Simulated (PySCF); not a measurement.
# C5H12N2O at 2 levels of theory: results, times and hardware

C5H12N2O (SMILES CC(=O)C(CN)CN) has 20 atoms, and is taken here as neutral and with spin multiplicity 1. A TDDFT calculation at the PBE0/def2-SVPD level (259 basis functions) needed 44 s in PySCF, on 1 thread of an AMD EPYC 7R13 (Zen 3). Every run below took under five minutes.

Neighbour distances include: C–O 1.21 Å, C–N 1.44 to 1.46 Å, C–C 1.51 to 1.56 Å, N–H 1.01 to 1.02 Å. TDDFT calculations with polarisability, computed with PySCF 2.14.0 (with in-house routines). Settings: density fitting. Hardware for each run: 1 thread of an AMD EPYC 7R13 (Zen 3).
- PW91 (IGLO-II, 248 functions; 3 singlets): 60 s; lowest singlet excitation 3.48 eV, HOMO–LUMO gap 3.29 eV
- PBE0 (def2-SVPD, 259 functions; 6 singlets and 2 triplets; also fields on a grid): 44 s; lowest singlet excitation 4.35 eV, HOMO–LUMO gap 5.83 eV

No cost ratio is given, since the runs differ in settings.

Each time is the wall time of a single run on a host shared with other jobs, which makes it rough. Results belong to these settings; their convergence is not shown here.
